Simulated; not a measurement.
The cost of calculations on CFLiO2

CFLiO2 (SMILES O=C=[O+][Li-][F]) has 5 atoms, and is taken here as neutral and with spin multiplicity 1. A run at the CCSD(T)/def2-TZVPP level (143 basis functions) needed 45 s, on 1 thread of an Arm Neoverse V1. Every run below took under a minute.

Neighbour distances: C–O 1.17 to 1.18 Å, Li–F 1.55 Å, Li–O 1.96 Å. Single points, run with an electronic-structure code. Each one ran with 1 thread of an Arm Neoverse V1.

Method   Basis                       Energy (hartree)  Correlation energy (hartree)  HOMO–LUMO gap (eV)  Dipole (D)  Wall time  Notes
PBE0     def2-TZVPD (174 functions)  −295.82985        –                             6.39                6.98        5.1 s      also forces
CCSD(T)  def2-TZVPP (143 functions)  −295.64701        −0.93641                      –                   –           45 s       4 frozen orbitals

No cost ratio is given, since the runs differ in settings.

Another geometry was used too. Neighbour distances: C–O 1.14 to 1.15 Å, Li–F 1.53 Å, Li–O 1.92 Å. Single point, run with an electronic-structure code. Settings: def2-SVP (65 functions); no search from other starts. r²SCAN-D4 took 1.5 s on 1 thread of an Arm Neoverse V1. Result: energy −295.64546 hartree.

The CCSD(T)/def2-TZVPP run was launched with:
    dft run input.yaml --threads 1 --pin off --max-ram 2610MiB --events-out events.jsonl --progress --plain --runs-dir runs

Times are wall-clock times, each measured once on a host shared with other jobs, which makes it rough. The times of the program are those of a development build of December 2026. Unless noted, its times include a search for a lower state from other starts. The results hold for the settings shown, and need not be converged.
